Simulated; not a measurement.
# What LDA and CCSD(T) cost for C2H7NSi2

C2H7NSi2 (SMILES NC#C[SiH2][SiH3]) has 12 atoms, and is taken here as neutral and with spin multiplicity 1. A run at the CCSD(T)/def2-TZVPP level (275 basis functions) took 2.6 min, on 4 threads of an Arm Neoverse V1.

Neighbour distances include: Si–Si 2.34 Å, Si–C 1.80 Å, C–N 1.33 Å, C–C 1.21 Å. Single points, computed with an electronic-structure code. Each run used 4 threads of an Arm Neoverse V1.

| Method | Basis | Energy (hartree) | Correlation energy (hartree) | HOMO–LUMO gap (eV) | Dipole (D) | Wall time | Notes |
| --- | --- | --- | --- | --- | --- | --- | --- |
| LDA | def2-TZVPP (275 functions) | −710.63974 | – | 4.50 | – | 1.4 s |  |
| BLYP-D4 | def2-TZVPP (275 functions) | −714.12717 | – | 4.56 | – | 2.4 s |  |
| B97M-V | def2-TZVPP (275 functions) | −714.01218 | – | 5.06 | – | 9.5 s |  |
| r²SCAN-D4 | def2-TZVPP (275 functions) | −714.03434 | – | 5.02 | 3.16 | 5.0 s | also forces |
| HSE06-D4 | def2-TZVPP (275 functions) | −713.74453 | – | 5.86 | – | 3.4 s |  |
| PBE0-D4 | def2-TZVPP (275 functions) | −713.76588 | – | 6.63 | – | 3.3 s |  |
| ωB97X-V | def2-TZVPP (275 functions) | −714.03107 | – | 11.02 | – | 8.5 s |  |
| PBE-QIDH | def2-TZVPP (275 functions) | −713.56383 | – | – | – | 6.0 s | 13 frozen orbitals |
| MP2 | def2-QZVPP (521 functions) | −712.97646 | −0.81136 | – | – | 23 s | 13 frozen orbitals |
| RPA@PBE | def2-TZVPP (275 functions) | −713.38670 | −1.30848 | – | – | 5.5 s | 13 frozen orbitals |
| CCSD(T) | def2-TZVPP (275 functions) | −712.98788 | −0.84631 | – | – | 2.6 min | 13 frozen orbitals |

At the same numerical settings on the same kind of machine, PBE-QIDH/def2-TZVPP took about 4.3 times as long as LDA/def2-TZVPP, RPA@PBE/def2-TZVPP about 3.9 times and CCSD(T)/def2-TZVPP about 110 times. No ratio to LDA/def2-TZVPP is drawn for r²SCAN-D4/def2-TZVPP or MP2/def2-QZVPP, since the runs differ in settings.

Times are wall-clock times, each measured once on a shared host, where other jobs can slow it. The times of the program are those of a development build of December 2026. Unless noted, its times include a search for a lower state from other starts. Results belong to these settings; their convergence is not shown here.
